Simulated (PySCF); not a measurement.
# Timings for C4H11BSi: CAM-B3LYP and PBE0

C4H11BSi (SMILES B1CCC[SiH2]C1) has 17 atoms, and is taken here as neutral and with spin multiplicity 1. An NMR calculation at the PBE0/pcSseg-1 level (164 basis functions) finished in 18 s in PySCF, on 1 thread of an Intel Xeon at 2.8 GHz. Every run below took under a minute.

Neighbour distances include: Si–C 1.91 Å, C–C 1.53 Å, B–C 1.55 to 1.58 Å, Si–H 1.47 Å. NMR calculations, run with PySCF 2.14.0 (with in-house routines). Settings: pcSseg-1 (164 functions); density fitting. Each run used 1 thread of an Intel Xeon at 2.8 GHz.
- CAM-B3LYP: 25 s; mean C shielding 165.0 ppm, mean H shielding 29.35 ppm, HOMO–LUMO gap 9.55 eV
- PBE0: 18 s; mean C shielding 166.7 ppm, mean H shielding 29.22 ppm, HOMO–LUMO gap 7.07 eV

Each time is the wall time of a single run on a shared host, where other jobs can slow it. Results belong to these settings; their convergence is not shown here.
